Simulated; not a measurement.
# The cost of calculations on CH4AlGaO

CH4AlGaO (SMILES [OH][Al]1[CH2][GaH]1) has 8 atoms, and is taken here as neutral and with spin multiplicity 1. A run at the CCSD(T)/def2-TZVPP level (208 basis functions) took 1.8 min, on 2 threads of an Arm Neoverse V2.

Neighbour distances include: Ga–Al 2.41 Å, Ga–C 2.04 Å, Al–O 1.69 Å, Al–C 1.92 Å. Single points, computed with an electronic-structure code. Each run used 2 threads of an Arm Neoverse V2.

| Method | Basis | Energy (hartree) | Correlation energy (hartree) | HOMO–LUMO gap (eV) | Dipole (D) | Wall time | Notes |
| --- | --- | --- | --- | --- | --- | --- | --- |
| LDA | def2-TZVPP (208 functions) | −2278.08650 | – | 2.02 | – | 1.4 s |  |
| BLYP-D4 | def2-TZVPP (208 functions) | −2283.13219 | – | 2.11 | – | 2.3 s |  |
| B97M-V | def2-TZVPP (208 functions) | −2282.63031 | – | 2.38 | – | 11 s |  |
| r²SCAN-D4 | def2-TZVPP (208 functions) | −2282.98132 | – | 2.46 | 0.91 | 6.0 s | also forces |
| HSE06-D4 | def2-TZVPP (208 functions) | −2282.57219 | – | 3.02 | – | 4.0 s |  |
| PBE0-D4 | def2-TZVPP (208 functions) | −2282.58469 | – | 3.77 | – | 3.6 s |  |
| r²SCANh-D4 | def2-TZVPP (208 functions) | −2282.96112 | – | 3.07 | – | 6.5 s |  |
| PBE-QIDH | def2-TZVPP (208 functions) | −2282.13590 | – | – | – | 7.5 s | 16 frozen orbitals |
| MP2 | def2-QZVPP (393 functions) | −2281.32435 | −0.99839 | – | – | 26 s | 16 frozen orbitals |
| RPA@PBE | def2-TZVPP (208 functions) | −2281.34961 | −1.14164 | – | – | 8.5 s | 16 frozen orbitals |
| CCSD(T) | def2-TZVPP (208 functions) | −2281.03651 | −0.76305 | – | – | 1.8 min | 16 frozen orbitals |

On like hardware and at like settings, PBE-QIDH/def2-TZVPP took about 5.4 times as long as LDA/def2-TZVPP, RPA@PBE/def2-TZVPP about 6.1 times and CCSD(T)/def2-TZVPP about 75 times. No ratio to LDA/def2-TZVPP is drawn for r²SCAN-D4/def2-TZVPP or MP2/def2-QZVPP, since the runs differ in settings.

The CCSD(T)/def2-TZVPP run was launched with `dft run in.yaml --threads 2 --pin off --events-out ev --progress --plain --max-ram 4352MiB`.

Times are wall-clock times, each measured once on a shared host, where other jobs can slow it. The times of the program are those of a development build of December 2026. Unless noted, its times include a search for a lower state from other starts. The results hold for the settings shown, and need not be converged.
